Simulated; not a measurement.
# NbSn3: results and run times by method

The system is a crystal of composition NbSn3. A relaxation of cell and atoms at the r²SCAN level (4 atoms, 10×10×10 k mesh) needed 96 s, on 1 thread of an Arm Neoverse V1. Every run below took under five minutes.

Starting cell: 4 atoms, space group Pm-3m, edges of 4.485 Å, angles of 90°, 22.56 Å³ per atom. Relaxation of cell and atoms, computed with an electronic-structure code. Settings: plane waves to 500 eV with PAW; a 10×10×10 k mesh; no spin polarisation. r²SCAN took 96 s on 1 thread of an Arm Neoverse V1. Result: relaxed volume 22.62 Å³/atom, no gap.

Starting cell: 4 atoms, space group Pm-3m, edges of 3.759 Å, angles of 90°, 13.28 Å³ per atom. Relaxation of cell and atoms, computed with an electronic-structure code. Settings: plane waves to 420 eV with PAW; a 6×6×6 k mesh; no spin polarisation. PBEsol took 30 s on 1 thread of an Intel Xeon Platinum 8259CL (Cascade Lake). Result: relaxed volume 22.07 Å³/atom, no gap.

The r²SCAN run was launched with `dft run input.yaml --threads 1 --pin off --max-ram 2560MiB --backend cpu --events-out ev --progress --plain --runs-dir out`.

Times are wall-clock times, each measured once on a shared host, where other jobs can slow it. The times of the program are those of a development build of December 2026. The results hold for the settings shown, and need not be converged.
